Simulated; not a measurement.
# Si2H2SO at 2 levels of theory: results, times and hardware

Si2H2SO (SMILES [SiH]O[Si]#[SH]) has 6 atoms, and is taken here as neutral and with spin multiplicity 1. A run at the r²SCAN-D4/def2-SVP level (78 basis functions) took 1.3 s, on 2 threads of an Intel Xeon Platinum 8488C (Sapphire Rapids). Every run below took under ten seconds.

Neighbour distances: Si–S 2.20 Å, Si–O 1.61 to 1.64 Å, S–H 1.33 Å, Si–H 1.49 Å. Single points, computed with an electronic-structure code. Hardware for each run: 2 threads of an Intel Xeon Platinum 8488C (Sapphire Rapids).

| Method | Basis | Energy (hartree) | Wall time | Notes |
| --- | --- | --- | --- | --- |
| r²SCAN-D4 | def2-SVP (78 functions) | −1053.13450 | 1.3 s | no search from other starts |
| HF | STO-3G (34 functions) | −1039.36854 | 0.20 s |  |

No ratio is drawn from the two times, since the runs differ in settings.

The r²SCAN-D4/def2-SVP run was launched with `dft run input.yaml --threads 2 --pin off --max-ram 4350MiB --events-out events.jsonl --progress --plain --runs-dir runs`.

Each time is the wall time of a single run on a shared host, where other jobs can slow it. The times of the program are those of a development build of December 2026. Unless noted, its times include a search for a lower state from other starts. Results belong to these settings; their convergence is not shown here.
